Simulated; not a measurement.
# How long does B2PLYP take for Si2P?

Si2P has 3 atoms, and is taken here with a charge of +1 and with spin multiplicity 5, which need not be its ground state. A run at the B2PLYP/def2-QZVPP level (210 basis functions) needed 53 s, on 1 thread of an Intel Xeon 6975P-C (Granite Rapids). Every run below took under five minutes.

Neighbour distances: Si–P 2.16 Å. Single points, run with an electronic-structure code. Settings: unrestricted.

| Method | Basis | Energy (hartree) | Correlation energy (hartree) | Wall time | Hardware | Notes |
| --- | --- | --- | --- | --- | --- | --- |
| BLYP | def2-QZVPP (210 functions) | −919.92804 | – | 40 s | 1 thread, Intel Xeon 6975P-C (Granite Rapids) |  |
| PBE | def2-QZVPP (210 functions) | −919.46581 | – | 31 s | 1 thread, Intel Xeon 6975P-C (Granite Rapids) |  |
| B97M-V | def2-QZVPP (210 functions) | −919.66300 | – | 1.9 min | 1 thread, Intel Xeon 6975P-C (Granite Rapids) |  |
| r²SCAN | cc-pVTZ (102 functions) | −919.80423 | – | 19 s | 1 × NVIDIA H100 + 2 threads, AMD EPYC 7R13 (Zen 3) | also forces |
| r²SCAN | def2-QZVPP (210 functions) | −919.82305 | – | 65 s | 1 thread, Intel Xeon 6975P-C (Granite Rapids) |  |
| HF | def2-QZVPP (210 functions) | −918.22006 | – | 71 s | 1 thread, Intel Xeon 6975P-C (Granite Rapids) |  |
| B3LYP | def2-QZVPP (210 functions) | −919.95119 | – | 37 s | 1 thread, Intel Xeon 6975P-C (Granite Rapids) |  |
| PBE0 | def2-QZVPP (210 functions) | −919.52606 | – | 26 s | 1 thread, Intel Xeon 6975P-C (Granite Rapids) |  |
| ωB97M-V | def2-QZVPP (210 functions) | −919.83023 | – | 66 s | 1 thread, Intel Xeon 6975P-C (Granite Rapids) |  |
| B2PLYP | def2-QZVPP (210 functions) | −919.53392 | – | 53 s | 1 thread, Intel Xeon 6975P-C (Granite Rapids) | 15 frozen orbitals |
| RPA@PBE | cc-pVDZ (54 functions) | −918.55785 | −0.44169 | 14 s | 1 thread, Arm Neoverse V2 | 15 frozen orbitals |

No ratio to PBE/def2-QZVPP is drawn for the higher levels, because of different hardware or settings or searches for a lower state.

The B2PLYP/def2-QZVPP run was launched with `dft run in.yaml --threads 1 --pin off --events-out ev --progress --plain --max-ram 2393MiB`.

Times are wall-clock times, each measured once on a host shared with other jobs, which makes it rough. Other jobs may have used the GPU too. The times of the program are those of a development build of December 2026. Unless noted, its times include a search for a lower state from other starts. Results belong to these settings; their convergence is not shown here.
